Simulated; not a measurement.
The cost of calculations on C5H6Se

C5H6Se has 12 atoms, and is taken here with a charge of +1 and with spin multiplicity 2. A run at the CCSD(T)/def2-TZVPP level (287 basis functions) finished in 37 s, on one NVIDIA H100 GPU and 2 threads of an AMD EPYC 7R13 (Zen 3). Every run below took under a minute.

Neighbour distances: C–Se 1.85 to 1.87 Å, C–C 1.35 to 1.49 Å, C–H 1.08 to 1.09 Å. Single points, computed with an electronic-structure code. Settings: unrestricted. Each run used one NVIDIA H100 GPU and 2 threads of an AMD EPYC 7R13 (Zen 3).

Method     Basis                       Energy (hartree)  Correlation energy (hartree)  Wall time  Notes
PBE-D4     def2-TZVPP (287 functions)  −2594.84016       –                             5.5 s
r²SCAN-D4  def2-TZVPP (287 functions)  −2595.32378       –                             12 s
B3LYP-D4   def2-TZVPP (287 functions)  −2595.50051       –                             10 s
PBE0-D4    def2-TZVPP (287 functions)  −2594.93378       –                             13 s
ωB97M-V    def2-TZVPP (287 functions)  −2595.21799       –                             15 s
B2PLYP     def2-TZVPP (287 functions)  −2594.88677       –                             15 s       14 frozen orbitals
MP2        def2-QZVPP (554 functions)  −2593.88678       −1.37431                      29 s       14 frozen orbitals
CCSD(T)    def2-TZVPP (287 functions)  −2593.57227       −1.11551                      37 s       14 frozen orbitals

No ratio to PBE-D4/def2-TZVPP is drawn for the higher levels, because of different settings or searches for a lower state. A busy host probably lengthened the run of B2PLYP/def2-TZVPP.

The CCSD(T)/def2-TZVPP run was launched with:
    dft run in.yaml --threads 2 --pin off --events-out ev --progress --plain --max-ram 32768MiB --backend cuda --devices 0, --max-vram 18GiB

Times are wall-clock times, each measured once on a shared host, where other jobs can slow it. Other jobs may have used the GPU too. The program was a development build of December 2026, and later builds may differ in speed. Unless noted, its times include a search for a lower state from other starts. The results hold for the settings shown, and need not be converged.
